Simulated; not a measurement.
What PBE and CCSD(T) cost for CH3CdFO

CH3CdFO (SMILES C[O][Cd][F]) has 7 atoms, and is taken here as neutral and with spin multiplicity 1. A run at the CCSD(T)/def2-SVP level (88 basis functions) took 48 s, on 1 thread of an Arm Neoverse V2. Every run below took under a minute.

Neighbour distances: Cd–F 1.93 Å, Cd–O 1.95 Å, C–O 1.40 Å, C–H 1.10 Å. Single points, run with an electronic-structure code. Settings: def2-SVP (88 functions); core potential. Each run used 1 thread of an Arm Neoverse V2.

Method   Energy (hartree)  Correlation energy (hartree)  HOMO–LUMO gap (eV)  Wall time  Notes
PBE      −382.30598        –                             3.23                6.0 s
SVWN5    −380.70283        –                             3.14                3.9 s
r²SCAN   −382.48375        –                             3.79                12 s
HF       −380.56230        –                             12.53               2.1 s
PBE0     −382.29815        –                             5.69                7.8 s
MP2      −381.44949        −0.88719                      –                   2.7 s      3 frozen orbitals
CCSD(T)  −381.47511        −0.91281                      –                   48 s       3 frozen orbitals

With matching settings and hardware, r²SCAN took about 1.9 times as long as PBE, PBE0 about 1.3 times and MP2 about 0.45 times. A ratio under one can come from fewer iterations or a quieter host. No ratio to PBE is drawn for CCSD(T), since the runs differ in settings. MP2 gives 97 % of the correlation energy of CCSD(T).

The CCSD(T) run was launched with:
    dft run input.yaml --threads 1 --pin off --max-ram 2610MiB --events-out events.jsonl --progress --plain --runs-dir runs

Times are wall-clock times, each measured once on a shared host, where other jobs can slow it. The program was a development build of December 2026, and later builds may differ in speed. Unless noted, its times include a search for a lower state from other starts. The results hold for the settings shown, and need not be converged.
